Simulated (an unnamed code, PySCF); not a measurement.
# How long does CCSD(T) take for C2H8N2Si2?

C2H8N2Si2 (SMILES C[SiH2]N[SiH2]C#N) has 14 atoms, and is taken here as neutral and with spin multiplicity 1. A run at the CCSD(T)/def2-SVP level (132 basis functions) finished in 28 s in the unnamed code, on 2 threads of an Arm Neoverse V2.

Neighbour distances include: Si–N 1.73 to 1.76 Å, Si–C 1.88 Å, C–N 1.16 Å, Si–H 1.48 to 1.50 Å. Single points, run with the unnamed code. Each run used 2 threads of an Arm Neoverse V2.
- MP2 (def2-TZVPP, 320 functions; 14 frozen orbitals): 14 s; energy −768.29897 hartree, correlation energy −0.96930 hartree
- CCSD(T) (def2-SVP, 132 functions; 14 frozen orbitals): 28 s; energy −767.77215 hartree, correlation energy −0.87399 hartree

No ratio is drawn from the two times, since the runs differ in settings.

Another geometry was used too. Neighbour distances include: Si–N 1.72 to 1.74 Å, Si–C 1.87 to 1.89 Å, C–N 1.15 Å, Si–H 1.46 to 1.47 Å. NMR calculation with field gradients, computed with PySCF 2.14.0 (with in-house routines). Settings: pcSseg-1 (156 functions); density fitting; PBE0. Result: mean C shielding 126.6 ppm, mean H shielding 29.11 ppm, HOMO–LUMO gap 7.14 eV.

Neighbour distances include: Si–N 1.72 to 1.74 Å, Si–C 1.87 to 1.89 Å, C–N 1.15 Å, Si–H 1.46 to 1.47 Å. Single point, computed with the unnamed code. Settings: def2-SVP (132 functions); no search from other starts. r²SCAN-D4 took 3.3 s on 2 threads of an Arm Neoverse V2. Result: energy −769.06604 hartree, HOMO–LUMO gap 5.43 eV.

The CCSD(T)/def2-SVP run was launched with `dft run input.yaml --threads 2 --pin off --max-ram 5220MiB --events-out events.jsonl --progress --plain --runs-dir runs`.

Times are wall-clock times, each measured once on a shared host, where other jobs can slow it. The unnamed code was a development build of December 2026, and later builds may differ in speed. Unless noted, its times include a search for a lower state from other starts. Results belong to these settings; their convergence is not shown here.
